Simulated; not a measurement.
# CH6BKSi at 2 levels of theory: results, times and hardware

CH6BKSi (SMILES [BH3-][Si+](C)[K]) has 10 atoms, and is taken here as neutral and with spin multiplicity 1. A run at the r²SCAN-D4/def2-SVP level (100 basis functions) finished in 2.1 s, on 2 threads of an Arm Neoverse V2. Every run below took under ten seconds.

Neighbour distances include: K–Si 3.14 Å, Si–C 1.93 Å, B–Si 1.97 Å, C–H 1.09 Å. Single points, computed with an electronic-structure code. Each one ran with 2 threads of an Arm Neoverse V2.

| Method | Basis | Energy (hartree) | Wall time | Notes |
| --- | --- | --- | --- | --- |
| r²SCAN-D4 | def2-SVP (100 functions) | −955.59613 | 2.1 s | no search from other starts |
| HF | STO-3G (38 functions) | −943.91891 | 0.14 s |  |

No cost ratio is given, since the runs differ in settings.

The r²SCAN-D4/def2-SVP run was launched with `dft run input.yaml --threads 2 --pin off --max-ram 4350MiB --events-out events.jsonl --progress --plain --runs-dir runs`.

Each time is the wall time of a single run on a host shared with other jobs, which makes it rough. The times of the program are those of a development build of December 2026. Unless noted, its times include a search for a lower state from other starts. Results belong to these settings; their convergence is not shown here.
